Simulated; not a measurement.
C2H9BFP: results and run times by method

C2H9BFP has 14 atoms, and is taken here as neutral and with spin multiplicity 3, which need not be its ground state. A run at the ωB97X/def2-TZVP level (215 basis functions) needed 63 s, on 4 threads of an Arm Neoverse V1. Every run below took under five minutes.

Neighbour distances: B–F 1.34 Å, B–C 1.56 Å, P–H 1.42 Å, C–H 1.09 to 1.10 Å. No bond of normal length joins C2H6BF and PH3, which come within 3.24 Å. Single points, run with an electronic-structure code. Settings: unrestricted. Each run used 4 threads of an Arm Neoverse V1.

Method       Basis                      Energy (hartree)  Dipole (D)  Wall time  Notes
r²SCAN50-D4  cc-pVDZ (119 functions)    −547.34194        1.00        54 s       also forces
ωB97X        def2-TZVP (215 functions)  −547.55334        –           63 s

No ratio is drawn from the two times, since the runs differ in settings.

The ωB97X/def2-TZVP run was launched with:
    dft run in.yaml --threads 4 --pin off --events-out ev --progress --plain --max-ram 10444MiB

Each time is the wall time of a single run on a host shared with other jobs, which makes it rough. The program was a development build of December 2026, and later builds may differ in speed. Unless noted, its times include a search for a lower state from other starts. Results belong to these settings; their convergence is not shown here.
